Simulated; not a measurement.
# The cost of calculations on C2H3BO

C2H3BO has 7 atoms, and is taken here as neutral and with spin multiplicity 1. A run at the CCSD(T)/def2-TZVPP level (166 basis functions) finished in 38 s, on 2 threads of an Arm Neoverse V1. Every run below took under a minute.

Neighbour distances include: B–O 1.56 Å, C–C 1.26 Å, B–C 1.42 Å, O–H 0.97 to 0.98 Å. Single points, run with an electronic-structure code. Settings: def2-TZVPP (166 functions). Hardware for each run: 2 threads of an Arm Neoverse V1.

| Method | Energy (hartree) | Correlation energy (hartree) | HOMO–LUMO gap (eV) | Wall time | Notes |
| --- | --- | --- | --- | --- | --- |
| PBE-D4 | −177.79023 | – | – | 1.8 s |  |
| r²SCAN-D4 | −177.90797 | – | – | 3.5 s |  |
| B3LYP-D4 | −178.02835 | – | – | 2.3 s |  |
| PBE0-D4 | −177.79606 | – | 4.94 | 2.3 s |  |
| ωB97M-V | −177.94804 | – | – | 7.0 s |  |
| CCSD(T) | −177.64315 | −0.68558 | – | 38 s | 4 frozen orbitals |

With matching settings and hardware, r²SCAN-D4 took about 2.0 times as long as PBE-D4, ωB97M-V about 4.0 times and CCSD(T) about 21 times.

The CCSD(T) run was launched with `dft run in.yaml --threads 2 --pin off --events-out ev --progress --plain --max-ram 4352MiB`.

Times are wall-clock times, each measured once on a host shared with other jobs, which makes it rough. The program was a development build of December 2026, and later builds may differ in speed. Unless noted, its times include a search for a lower state from other starts. The results hold for the settings shown, and need not be converged.
